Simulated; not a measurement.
# Timings for CAlGe: PBE, CCSDT(Q) and more

CAlGe has 3 atoms, and is taken here with a charge of +1 and with spin multiplicity 5, which need not be its ground state. A run at the CCSDT(Q)/cc-pVDZ level (59 basis functions) took 46 s, on 1 thread of an Arm Neoverse N1.

Neighbour distances: Al–Ge 2.47 Å, Ge–C 1.87 Å, Al–C 1.98 Å. Single points, run with an electronic-structure code. Settings: cc-pVDZ (59 functions). Each run used 1 thread of an Arm Neoverse N1.

| Method | Energy (hartree) | Correlation energy (hartree) | Wall time | Notes |
| --- | --- | --- | --- | --- |
| PBE | −2356.51814 | – | 7.5 s | unrestricted |
| B97M-V | −2356.56658 | – | 31 s | unrestricted |
| r²SCAN | −2356.95412 | – | 20 s | unrestricted |
| HF | −2354.70477 | – | 5.5 s | unrestricted |
| B3LYP | −2357.07539 | – | 5.5 s | unrestricted |
| PBE0 | −2356.59348 | – | 6.0 s | unrestricted |
| ωB97M-V | −2356.87597 | – | 26 s | unrestricted |
| B2PLYP | −2356.44058 | – | 8.5 s | 20 frozen orbitals; unrestricted |
| MP2 | −2354.89404 | −0.19931 | 11 s | 15 frozen orbitals; restricted open-shell |
| RPA@PBE | −2355.01323 | −0.34346 | 12 s | 20 frozen orbitals; unrestricted |
| CCSD(T) | −2354.91742 | −0.21265 | 15 s | 20 frozen orbitals; unrestricted |
| CCSDT | −2354.91935 | −0.21457 | 3.2 min | 20 frozen orbitals; unrestricted; no search from other starts; also forces |
| CCSDT(Q) | −2354.92036 | −0.21558 | 46 s | 20 frozen orbitals; unrestricted |

No ratio to PBE is drawn for the higher levels, because of different settings or searches for a lower state. CCSDT(Q) lies 2.94 millihartree below CCSD(T). The T1 diagnostic reaches 0.046, so coupled cluster is less dependable here than usual.

The CCSDT(Q) run was launched with `dft run in.yaml --threads 1 --pin off --events-out ev --progress --plain --max-ram 2393MiB`.

Times are wall-clock times, each measured once on a host shared with other jobs, which makes it rough. The times of the program are those of a development build of December 2026. Unless noted, its times include a search for a lower state from other starts. Results belong to these settings; their convergence is not shown here.
